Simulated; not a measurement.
# SiN2Cl: results and run times by method

SiN2Cl (SMILES [N-]=N[Si]Cl) has 4 atoms, and is taken here with a charge of −1 and with spin multiplicity 1. A run at the CCSD(T)/def2-SVPD level (91 basis functions) needed 9.6 s, on 1 thread of an Arm Neoverse V1. Every run below took under ten seconds.

Neighbour distances: Si–Cl 2.30 Å, Si–N 1.77 Å, N–N 1.16 Å. Single points, computed with an electronic-structure code. Each one ran with 1 thread of an Arm Neoverse V1.

| Method | Basis | Energy (hartree) | Correlation energy (hartree) | HOMO–LUMO gap (eV) | Wall time | Notes |
| --- | --- | --- | --- | --- | --- | --- |
| PBE0 | def2-TZVPD (163 functions) | −858.91089 | – | 2.63 | 5.4 s | also forces |
| MP2 | def2-TZVPPD (173 functions) | −858.11239 | −0.71479 | – | 7.5 s | 12 frozen orbitals |
| CCSD(T) | def2-SVPD (91 functions) | −857.65936 | −0.64148 | – | 9.6 s | 12 frozen orbitals |

No ratio to PBE0/def2-TZVPD is drawn for MP2/def2-TZVPPD or CCSD(T)/def2-SVPD, since the runs differ in settings. The highest filled level lies above zero in at least one run, where the extra charge is then held only by the finite basis.

Another geometry was used too. Neighbour distances: Si–Cl 2.33 Å, Si–N 1.67 Å, N–N 1.19 Å. Single point, computed with an electronic-structure code. Settings: def2-SVPD (91 functions); no search from other starts. r²SCAN-D4 took 2.2 s on 1 thread of an Arm Neoverse V1. Result: energy −858.81202 hartree.

The CCSD(T)/def2-SVPD run was launched with `dft run input.yaml --threads 1 --pin off --max-ram 2610MiB --events-out events.jsonl --progress --plain --runs-dir runs`.

Times are wall-clock times, each measured once on a host shared with other jobs, which makes it rough. The times of the program are those of a development build of December 2026. Unless noted, its times include a search for a lower state from other starts. Results belong to these settings; their convergence is not shown here.
